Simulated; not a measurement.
Timings for C7H7ClO: r²SCAN, CCSD(T) and more

C7H7ClO (SMILES Cc1cc(Cl)ccc1O) has 16 atoms, and is taken here as neutral and with spin multiplicity 1. A run at the CCSD(T)/def2-SVP level (165 basis functions) took 65 s, on 4 threads of an Arm Neoverse V2.

Neighbour distances include: C–Cl 1.75 Å, C–O 1.36 Å, C–C 1.39 to 1.50 Å, O–H 0.97 Å. Single points, run with an electronic-structure code. Each run used 4 threads of an Arm Neoverse V2.

Method   Basis                       Energy (hartree)  Correlation energy (hartree)  Wall time  Notes
MP2      def2-TZVPP (388 functions)  −805.20030        −1.54508                      15 s       13 frozen orbitals
CCSD(T)  def2-SVP (165 functions)    −804.45956        −1.34717                      65 s       13 frozen orbitals

No cost ratio is given, since the runs differ in settings.

Another geometry was used too. Neighbour distances include: C–Cl 1.73 Å, C–O 1.36 Å, C–C 1.38 to 1.50 Å, O–H 0.96 Å. Single point, computed with an electronic-structure code. Settings: def2-SVP (165 functions); no search from other starts. r²SCAN-D4 took 2.3 s on 4 threads of an Arm Neoverse V2. Result: energy −805.76930 hartree.

The CCSD(T)/def2-SVP run was launched with:
    dft run input.yaml --threads 4 --pin off --max-ram 7830MiB --events-out events.jsonl --progress --plain --runs-dir runs

Each time is the wall time of a single run on a host shared with other jobs, which makes it rough. The times of the program are those of a development build of December 2026. Unless noted, its times include a search for a lower state from other starts. Results belong to these settings; their convergence is not shown here.
